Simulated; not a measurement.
# Timings for CH4AlBO: PBE, CCSD(T) and more

CH4AlBO has 8 atoms, and is taken here as neutral and with spin multiplicity 1. A run at the CCSD(T)/def2-TZVPP level (191 basis functions) finished in 32 s, on 2 threads of an Arm Neoverse V2. Every run below took under a minute.

Neighbour distances include: Al–O 1.73 Å, Al–C 2.38 Å, Al–B 2.12 Å, C–O 1.45 Å. Single points, computed with an electronic-structure code. Settings: def2-TZVPP (191 functions). Each one ran with 2 threads of an Arm Neoverse V2.
- PBE-D4: 1.6 s; energy −382.73098 hartree
- r²SCAN-D4: 3.2 s; energy −382.93479 hartree
- B3LYP-D4: 2.7 s; energy −383.08160 hartree
- PBE0-D4: 2.1 s; energy −382.76421 hartree, HOMO–LUMO gap 4.40 eV
- ωB97M-V: 7.0 s; energy −382.96981 hartree
- CCSD(T) (8 frozen orbitals): 32 s; energy −382.31808 hartree, correlation energy −0.62682 hartree

At the same numerical settings on the same kind of machine, r²SCAN-D4 took about 2.1 times as long as PBE-D4, ωB97M-V about 4.5 times and CCSD(T) about 21 times.

The CCSD(T) run was launched with `dft run in.yaml --threads 2 --pin off --events-out ev --progress --plain --max-ram 4352MiB`.

Each time is the wall time of a single run on a shared host, where other jobs can slow it. The program was a development build of December 2026, and later builds may differ in speed. Unless noted, its times include a search for a lower state from other starts. Results belong to these settings; their convergence is not shown here.
